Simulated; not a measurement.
# The cost of calculations on TiGa

The system is a crystal of composition TiGa. A relaxation of cell and atoms at the r²SCAN level (2 atoms, 12×12×12 k mesh) needed 13 s, on 1 thread of an AMD EPYC 9R45 (Zen 5).

Starting cell: 2 atoms, space group F-43m, edges of 4.118 Å, angles of 60°, 24.69 Å³ per atom. Relaxation of cell and atoms, computed with an electronic-structure code. Settings: plane waves to 500 eV with PAW; a 12×12×12 k mesh; no spin polarisation. r²SCAN took 13 s on 1 thread of an AMD EPYC 9R45 (Zen 5). Result: relaxed volume 24.73 Å³/atom, no gap.

Starting cell: 2 atoms, space group F-43m, edges of 3.824 Å, angles of 60°, 19.77 Å³ per atom. Relaxation of cell and atoms, computed with an electronic-structure code. Settings: plane waves to 420 eV with PAW; a 6×6×6 k mesh; no spin polarisation. PBEsol took 5.9 s on 1 thread of an Intel Xeon 6975P-C (Granite Rapids). Result: relaxed volume 23.86 Å³/atom, no gap.

The r²SCAN run was launched with `dft run input.yaml --threads 1 --pin off --max-ram 2560MiB --backend cpu --events-out ev --progress --plain --runs-dir out`.

Times are wall-clock times, each measured once on a shared host, where other jobs can slow it. The program was a development build of December 2026, and later builds may differ in speed. Results belong to these settings; their convergence is not shown here.
